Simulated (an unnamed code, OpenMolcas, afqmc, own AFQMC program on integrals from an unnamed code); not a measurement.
# The cost of calculations on CuHO

CuHO has 3 atoms, and is taken here with a charge of +1 and with spin multiplicity 2.

Neighbour distances: Cu–O 1.79 Å, O–H 0.96 Å. Single points, run with the unnamed code. Settings: unrestricted.

| Method | Basis | Energy (hartree) | Correlation energy (hartree) | Wall time | Hardware | Notes |
| --- | --- | --- | --- | --- | --- | --- |
| PBE | def2-SVP (50 functions) | −1715.37130 | – | 9.0 s | 1 thread, Arm Neoverse V1 |  |
| revPBE | def2-SVP (50 functions) | −1715.57686 | – | 9.0 s | 1 thread, Arm Neoverse V1 |  |
| r²SCAN | def2-SVP (50 functions) | −1715.64951 | – | 15 s | 1 thread, Arm Neoverse V1 |  |
| HF | def2-SVP (50 functions) | −1713.80143 | – | 2.9 s | 1 thread, Arm Neoverse V1 |  |
| B3LYP | def2-SVP (50 functions) | −1715.74276 | – | 6.0 s | 1 thread, Arm Neoverse V1 |  |
| PBE0 | def2-SVP (50 functions) | −1715.37381 | – | 3.8 s | 1 thread, Arm Neoverse V1 |  |
| ωB97M-V | def2-SVP (50 functions) | −1715.58312 | – | 16 s | 1 thread, Arm Neoverse V1 |  |
| B2PLYP | def2-SVP (50 functions) | −1715.29693 | – | 7.0 s | 1 thread, Arm Neoverse V1 | 10 frozen orbitals |
| MP2 | def2-mTZVP (60 functions) | −1714.57103 | −0.45368 | 6.5 s | 1 thread, Arm Neoverse V1 | 10 frozen orbitals; also forces |
| RPA@PBE | def2-SVP (50 functions) | −1714.39427 | −0.65726 | 13 s | 1 thread, Arm Neoverse V1 | 10 frozen orbitals |
| CCSD(T) | def2-SVP (50 functions) | −1714.23880 | −0.43738 | 30 s | 1 thread, Arm Neoverse V1 | 10 frozen orbitals |
| CCSD(T) | def2-QZVPP (187 functions) | −1714.86581 | −0.69613 | 45 s | 1 × NVIDIA H100 + 2 threads, AMD EPYC 7R13 (Zen 3) | 10 frozen orbitals |
| CCSDT(Q) | def2-SVP (50 functions) | −1714.23832 | −0.43688 | 2.2 min | 1 thread, Arm Neoverse V1 | 10 frozen orbitals |

No ratio to PBE/def2-SVP is drawn for the higher levels, because of different hardware or settings or searches for a lower state. CCSDT(Q)/def2-SVP lies 0.48 millihartree above CCSD(T)/def2-SVP. The T1 diagnostic reaches 0.049, so coupled cluster is less dependable here than usual.

Neighbour distances: Cu–O 1.79 Å, O–H 0.96 Å. Single point, computed with afqmc (an in-house AFQMC program). Settings: def2-TZVP (82 functions); unrestricted; 17 correlated electrons; integrals made beforehand. AFQMC/HF (phaseless, with the HF trial state; statistical error 1.19 millihartree) result: energy −1714.72143 hartree.

Another geometry was used too. Neighbour distances: Cu–O 1.78 Å, O–H 0.96 Å. Single points, computed with OpenMolcas 26.06. Settings: cc-pVTZ (112 functions); unrestricted. Each one ran with 1 thread of an Intel Xeon Platinum 8259CL (Cascade Lake).

| Method | Energy (hartree) |
| --- | --- |
| PBE | −1715.75373 |
| r²SCAN | −1716.02115 |
| HF | −1714.15865 |
| PBE0 | −1715.74429 |

The AFQMC/HF/def2-TZVP run was launched with `afqmc ham --method phaseless --trial hf --walkers 4000 --populations 20 --least-time 40 --time-step 0.005 --steps-per-block 20 --equilibration-blocks 160 --max-blocks 4000 --target-error 0.0012000000000000001 --factor-cut 1e-05 --start spin_pure --seed 9882 --taylor-order 6`.

Each time is the wall time of a single run on a shared host, where other jobs can slow it. Other jobs may have used the GPU too. The times of the unnamed code are those of a development build of December 2026. Unless noted, its times include a search for a lower state from other starts. The results hold for the settings shown, and need not be converged.
